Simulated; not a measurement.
# NaNH2S: results and run times by method

NaNH2S (SMILES [NH2+]1[Na-][S]1) has 5 atoms, and is taken here as neutral and with spin multiplicity 3, which need not be its ground state. A run at the PBE0/def2-TZVPD level (136 basis functions) took 30 s, on 1 thread of an Arm Neoverse V2. Every run below took under a minute.

Neighbour distances: Na–S 2.48 Å, N–S 1.85 Å, Na–N 2.31 Å, N–H 1.02 Å. Single point, run with an electronic-structure code. Settings: def2-TZVPD (136 functions); unrestricted. PBE0 took 30 s on 1 thread of an Arm Neoverse V2. Result: energy −616.09086 hartree.

Another geometry was used too. Neighbour distances: Na–S 2.49 Å, N–S 1.84 Å, Na–N 2.30 Å, N–H 1.02 Å. Single point, computed with an electronic-structure code. Settings: def2-SVP (57 functions); unrestricted; no search from other starts. r²SCAN-D4 took 4.5 s on 1 thread of an Arm Neoverse V2. Result: energy −616.04336 hartree.

The PBE0/def2-TZVPD run was launched with `dft run input.yaml --threads 1 --pin off --max-ram 2610MiB --events-out events.jsonl --progress --plain --runs-dir runs`.

Each time is the wall time of a single run on a host shared with other jobs, which makes it rough. The times of the program are those of a development build of December 2026. Unless noted, its times include a search for a lower state from other starts. The results hold for the settings shown, and need not be converged.
